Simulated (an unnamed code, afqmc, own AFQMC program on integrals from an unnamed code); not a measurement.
# WCl at 12 levels of theory: results, times and hardware

WCl has 2 atoms, and is taken here with a charge of +1 and with spin multiplicity 5, which need not be its ground state.

Neighbour distances: W–Cl 2.14 Å. Single points, computed with the unnamed code. Settings: core potential.

| Method | Basis | Energy (hartree) | Correlation energy (hartree) | Wall time | Hardware | Notes |
| --- | --- | --- | --- | --- | --- | --- |
| PBE | def2-SVP (50 functions) | −526.61962 | – | 4.9 s | 1 thread, Intel Xeon 6975P-C (Granite Rapids) | unrestricted |
| r²SCAN | def2-SVP (50 functions) | −526.78596 | – | 16 s | 1 thread, Intel Xeon 6975P-C (Granite Rapids) | unrestricted |
| HF | def2-SVP (50 functions) | −525.48222 | – | 1.1 s | 1 thread, Intel Xeon 6975P-C (Granite Rapids) | unrestricted |
| B3LYP | def2-SVP (50 functions) | −526.80399 | – | 3.8 s | 1 thread, Intel Xeon 6975P-C (Granite Rapids) | unrestricted |
| PBE0 | def2-SVP (50 functions) | −526.61393 | – | 4.3 s | 1 thread, Intel Xeon 6975P-C (Granite Rapids) | unrestricted |
| ωB97M-V | def2-SVP (50 functions) | −526.65834 | – | 7.5 s | 1 thread, Intel Xeon 6975P-C (Granite Rapids) | unrestricted |
| B2PLYP | def2-SVP (50 functions) | −526.42225 | – | 2.6 s | 1 thread, Intel Xeon 6975P-C (Granite Rapids) | 9 frozen orbitals; unrestricted |
| MP2 | def2-SVP (50 functions) | −525.80795 | −0.33309 | 4.2 s | 1 thread, Intel Xeon 6975P-C (Granite Rapids) | no frozen orbitals; restricted open-shell; density fitting |
| RPA@PBE | def2-SVP (50 functions) | −525.81722 | −0.36729 | 7.5 s | 1 thread, Intel Xeon 6975P-C (Granite Rapids) | 9 frozen orbitals; unrestricted |
| CCSD(T) | def2-SVP (50 functions) | −525.70611 | −0.22388 | 7.5 s | 1 thread, Intel Xeon 6975P-C (Granite Rapids) | 9 frozen orbitals; unrestricted |
| CCSD(T) | def2-QZVPP (151 functions) | −526.00300 | −0.33241 | 27 s | 1 × NVIDIA H100 + 2 threads, AMD EPYC 7R13 (Zen 3) | 9 frozen orbitals; unrestricted |
| CCSDT(Q) | def2-SVP (50 functions) | −525.70774 | −0.22551 | 32 s | 1 thread, Intel Xeon 6975P-C (Granite Rapids) | 9 frozen orbitals; unrestricted |

No ratio to PBE/def2-SVP is drawn for the higher levels, because of different hardware or settings or searches for a lower state. CCSDT(Q)/def2-SVP lies 1.63 millihartree below CCSD(T)/def2-SVP.

Another geometry was used too. Neighbour distances: W–Cl 2.23 Å. Single point, run with afqmc (an in-house AFQMC program). Settings: def2-TZVP (77 functions); unrestricted; 12 correlated electrons; integrals made beforehand; AFQMC/CISD (phaseless, with the CISD trial state; statistical error 0.20 millihartree) on one NVIDIA H100 GPU and 2 threads of an AMD EPYC 7R13 (Zen 3). Result: energy −525.94550 hartree.

The AFQMC/CISD/def2-TZVP run was launched with `afqmc ham --method phaseless --trial cisd --walkers 3300 --populations 20 --least-time 60 --time-step 0.005 --steps-per-block 50 --equilibration-blocks 40 --max-blocks 4000 --target-error 0.00021 --factor-cut 1e-05 --start spin_pure --seed 6622 --release-times 0.24,0.5,1,1.5 --release-step 0.02 --release-every 3 --taylor-order 6`.

Times are wall-clock times, each measured once on a shared host, where other jobs can slow it. Other jobs may have used the GPU too. The times of the unnamed code are those of a development build of December 2026. Unless noted, its times include a search for a lower state from other starts. Results belong to these settings; their convergence is not shown here.
